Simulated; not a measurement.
What PBE and CCSD(T) cost for SiNH8OF

SiNH8OF has 12 atoms, and is taken here as neutral and with spin multiplicity 1. A run at the CCSD(T)/def2-TZVPP level (247 basis functions) finished in 2.0 min, on 4 threads of an Arm Neoverse V2.

Neighbour distances include: Si–O 1.64 Å, Si–N 1.74 Å, Si–H 1.48 Å, F–H 0.96 Å. No bond of normal length joins SiNH5O, H2 and HF, which come within 1.69 Å. The geometry need not be a minimum. Single points, computed with an electronic-structure code. Each run used 4 threads of an Arm Neoverse V2.

Method     Basis                       Energy (hartree)  Correlation energy (hartree)  HOMO–LUMO gap (eV)  Wall time  Notes
BLYP-D4    def2-TZVPP (247 functions)  −524.26288        –                             –                   1.4 s
PBE-D4     def2-TZVPP (247 functions)  −523.90079        –                             –                   1.5 s
B97M-V     def2-TZVPP (247 functions)  −524.15346        –                             –                   7.0 s
r²SCAN-D4  def2-TZVPP (247 functions)  −524.16443        –                             –                   2.8 s
HF         STO-3G (32 functions)       −515.81001        –                             –                   0.10 s
B3LYP-D4   def2-TZVPP (247 functions)  −524.34848        –                             –                   1.8 s
PBE0-D4    def2-TZVPP (247 functions)  −523.93724        –                             9.24                2.0 s
ωB97M-V    def2-TZVPP (247 functions)  −524.19006        –                             –                   6.0 s
PBE-QIDH   def2-TZVPP (247 functions)  −523.82645        –                             –                   3.8 s      8 frozen orbitals
MP2        def2-QZVPP (481 functions)  −523.50844        −0.96892                      –                   16 s       8 frozen orbitals
RPA@PBE    def2-TZVPP (247 functions)  −523.91143        −1.44426                      –                   3.9 s      8 frozen orbitals
CCSD(T)    def2-TZVPP (247 functions)  −523.47644        −0.95823                      –                   2.0 min    8 frozen orbitals

With matching settings and hardware, PBE-QIDH/def2-TZVPP took about 2.5 times as long as PBE-D4/def2-TZVPP, RPA@PBE/def2-TZVPP about 2.6 times and CCSD(T)/def2-TZVPP about 82 times. No ratio to PBE-D4/def2-TZVPP is drawn for MP2/def2-QZVPP, since the runs differ in settings.

The CCSD(T)/def2-TZVPP run was launched with:
    dft run in.yaml --threads 4 --pin off --events-out ev --progress --plain --max-ram 9574MiB

Times are wall-clock times, each measured once on a host shared with other jobs, which makes it rough. The times of the program are those of a development build of December 2026. Unless noted, its times include a search for a lower state from other starts. Results belong to these settings; their convergence is not shown here.
